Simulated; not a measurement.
# Timings for C3H6O2Si: LDA, CCSD(T) and more

C3H6O2Si (SMILES [SiH3]C1OC=CO1) has 12 atoms, and is taken here as neutral and with spin multiplicity 1. A run at the CCSD(T)/def2-TZVPP level (281 basis functions) took 2.4 min, on 4 threads of an Intel Xeon Platinum 8581C (Emerald Rapids). Every run below took under five minutes.

Neighbour distances include: Si–C 1.90 Å, C–O 1.38 to 1.43 Å, C–C 1.32 Å, Si–H 1.48 Å. Single points, run with an electronic-structure code. Hardware for each run: 4 threads of an Intel Xeon Platinum 8581C (Emerald Rapids).

| Method | Basis | Energy (hartree) | Correlation energy (hartree) | HOMO–LUMO gap (eV) | Dipole (D) | Wall time | Notes |
| --- | --- | --- | --- | --- | --- | --- | --- |
| LDA | def2-TZVPP (281 functions) | −554.60672 | – | 4.23 | – | 1.1 s |  |
| BLYP-D4 | def2-TZVPP (281 functions) | −557.86207 | – | 4.32 | – | 1.7 s |  |
| B97M-V | def2-TZVPP (281 functions) | −557.79958 | – | 4.90 | – | 6.0 s |  |
| r²SCAN-D4 | def2-TZVPP (281 functions) | −557.75076 | – | 4.76 | 0.70 | 3.8 s | also forces |
| HSE06-D4 | def2-TZVPP (281 functions) | −557.48271 | – | 5.78 | – | 2.9 s |  |
| PBE0-D4 | def2-TZVPP (281 functions) | −557.50317 | – | 6.55 | – | 2.5 s |  |
| r²SCANh-D4 | def2-TZVPP (281 functions) | −557.73355 | – | 5.61 | – | 3.9 s |  |
| PBE-QIDH | def2-TZVPP (281 functions) | −557.36739 | – | – | – | 5.0 s | 10 frozen orbitals |
| MP2 | def2-QZVPP (535 functions) | −556.97117 | −1.14363 | – | – | 22 s | 10 frozen orbitals |
| RPA@PBE | def2-TZVPP (281 functions) | −557.45475 | −1.72532 | – | – | 4.7 s | 10 frozen orbitals |
| CCSD(T) | def2-TZVPP (281 functions) | −556.95885 | −1.15252 | – | – | 2.4 min | 10 frozen orbitals |

At the same numerical settings on the same kind of machine, PBE-QIDH/def2-TZVPP took about 4.3 times as long as LDA/def2-TZVPP, RPA@PBE/def2-TZVPP about 4.1 times and CCSD(T)/def2-TZVPP about 130 times. No ratio to LDA/def2-TZVPP is drawn for r²SCAN-D4/def2-TZVPP or MP2/def2-QZVPP, since the runs differ in settings.

The CCSD(T)/def2-TZVPP run was launched with `dft run in.yaml --threads 4 --pin off --events-out ev --progress --plain --max-ram 10444MiB`.

Each time is the wall time of a single run on a host shared with other jobs, which makes it rough. The program was a development build of December 2026, and later builds may differ in speed. Unless noted, its times include a search for a lower state from other starts. The results hold for the settings shown, and need not be converged.
